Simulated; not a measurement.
C5H10S: results and run times by method

C5H10S has 16 atoms, and is taken here with a charge of +1 and with spin multiplicity 2. A run at the CCSD(T)/def2-TZVPP level (337 basis functions) took 23 s, on one NVIDIA H100 GPU and 2 threads of an AMD EPYC 7R13 (Zen 3). Every run below took under a minute.

Neighbour distances: C–S 1.82 Å, C–C 1.52 Å, C–H 1.09 to 1.10 Å. Single points, run with an electronic-structure code. Settings: unrestricted. Hardware for each run: one NVIDIA H100 GPU and 2 threads of an AMD EPYC 7R13 (Zen 3).

Method     Basis                       Energy (hartree)  Correlation energy (hartree)  Wall time  Notes
PBE-D4     def2-TZVPP (337 functions)  −594.10186        –                             3.6 s
r²SCAN-D4  def2-TZVPP (337 functions)  −594.39070        –                             3.3 s
B3LYP-D4   def2-TZVPP (337 functions)  −594.57652        –                             3.0 s
PBE0-D4    def2-TZVPP (337 functions)  −594.16734        –                             2.6 s
ωB97M-V    def2-TZVPP (337 functions)  −594.40079        –                             4.3 s
B2PLYP     def2-TZVPP (337 functions)  −594.21490        –                             3.8 s      10 frozen orbitals
MP2        def2-QZVPP (655 functions)  −593.59645        −1.06173                      5.5 s      10 frozen orbitals
CCSD(T)    def2-TZVPP (337 functions)  −593.62287        −1.10820                      23 s       10 frozen orbitals

No ratio to PBE-D4/def2-TZVPP is drawn for the higher levels, because of different settings or searches for a lower state.

The CCSD(T)/def2-TZVPP run was launched with:
    dft run in.yaml --threads 2 --pin off --events-out ev --progress --plain --max-ram 22528MiB --backend cuda --devices 0, --max-vram 18GiB

Each time is the wall time of a single run on a host shared with other jobs, which makes it rough. Other jobs may have used the GPU too. The times of the program are those of a development build of December 2026. Unless noted, its times include a search for a lower state from other starts. The results hold for the settings shown, and need not be converged.
